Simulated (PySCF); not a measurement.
# The cost of calculations on C6H10Se

C6H10Se (SMILES C=C([Se]C)C1CC1) has 17 atoms, and is taken here as neutral and with spin multiplicity 1. A TDDFT calculation at the PBE0/def2-SVPD level (241 basis functions) finished in 59 s in PySCF, on 1 thread of an Intel Xeon Platinum 8488C (Sapphire Rapids). Every run below took under a minute.

Neighbour distances: C–Se 1.93 to 1.94 Å, C–C 1.33 to 1.51 Å, C–H 1.07 to 1.09 Å. TDDFT calculations with polarisability, computed with PySCF 2.14.0 (with in-house routines). Settings: def2-SVPD (241 functions); density fitting. Hardware for each run: 1 thread of an Intel Xeon Platinum 8488C (Sapphire Rapids).
- PBE (1 singlet and 5 triplets; Tamm–Dancoff): 50 s; lowest singlet excitation 4.40 eV, HOMO–LUMO gap 4.23 eV
- PBE0 (6 singlets and 2 triplets; also fields on a grid): 59 s; lowest singlet excitation 4.79 eV, HOMO–LUMO gap 6.12 eV

No ratio is drawn from the two times, since the runs differ in settings.

Each time is the wall time of a single run on a host shared with other jobs, which makes it rough. The results hold for the settings shown, and need not be converged.
